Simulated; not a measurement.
Ru3Ir: results and run times by method

The system is a crystal of composition Ru3Ir. A run at the r²SCAN level (4 atoms, 10×10×16 k mesh) took 1.7 min, on 1 thread of an Intel Xeon 6975P-C (Granite Rapids). Every run below took under five minutes.

Cell: 4 atoms, space group Cmmm, edges of 4.684, 4.684 and 2.703 Å, angles of 90°, 90° and 109.5°, 13.98 Å³ per atom. Single points with forces and stress, computed with an electronic-structure code. Settings: no spin polarisation.

Method  Basis        k mesh    Gap (eV)  Pressure (GPa)  Wall time  Hardware                                       Notes
PBE     PAW, 420 eV  4×4×6     none      0.2             3.0 s      1 thread, AMD EPYC 7R43 (Zen 3)
PBEsol  PAW, 420 eV  10×10×16  none      −10.7           66 s       1 thread, Intel Xeon 6975P-C (Granite Rapids)  also bands on a path, DOS, Bader charges, populations and fields on a grid
r²SCAN  PAW, 500 eV  10×10×16  none      −6.6            1.7 min    1 thread, Intel Xeon 6975P-C (Granite Rapids)  also bands on a path, DOS, Bader charges and populations

No ratio to PBE is drawn for r²SCAN, since the runs differ in hardware and settings.

The r²SCAN run was launched with:
    dft run input.yaml --threads 1 --pin off --max-ram 2560MiB --backend cpu --events-out ev --progress --plain --runs-dir out

Each time is the wall time of a single run on a shared host, where other jobs can slow it. The times of the program are those of a development build of December 2026. Results belong to these settings; their convergence is not shown here.
